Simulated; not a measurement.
# Timings for C3H5Sn: HF and r²SCAN

C3H5Sn has 9 atoms, and is taken here with a charge of −1 and with spin multiplicity 1. A run at the r²SCAN-D4/def2-SVPD level (132 basis functions) finished in 1.6 s, on 2 threads of an Intel Xeon Platinum 8375C (Ice Lake). Every run below took under ten seconds.

Neighbour distances: C–C 1.26 to 1.36 Å, C–H 1.07 to 1.09 Å. No bond of normal length joins C3H3, Sn, H and H, which come within 2.29 Å. Single points, computed with an electronic-structure code. Hardware for each run: 2 threads of an Intel Xeon Platinum 8375C (Ice Lake).

| Method | Basis | Energy (hartree) | Wall time | Notes |
| --- | --- | --- | --- | --- |
| r²SCAN-D4 | def2-SVPD (132 functions) | −331.40213 | 1.6 s | no search from other starts; core potential |
| HF | STO-3G (47 functions) | −6077.84623 | 0.63 s |  |

No ratio is drawn from the two times, since the runs differ in settings.

The r²SCAN-D4/def2-SVPD run was launched with `dft run input.yaml --threads 2 --pin off --max-ram 4350MiB --events-out events.jsonl --progress --plain --runs-dir runs`.

Each time is the wall time of a single run on a shared host, where other jobs can slow it. The times of the program are those of a development build of December 2026. Unless noted, its times include a search for a lower state from other starts. The results hold for the settings shown, and need not be converged.
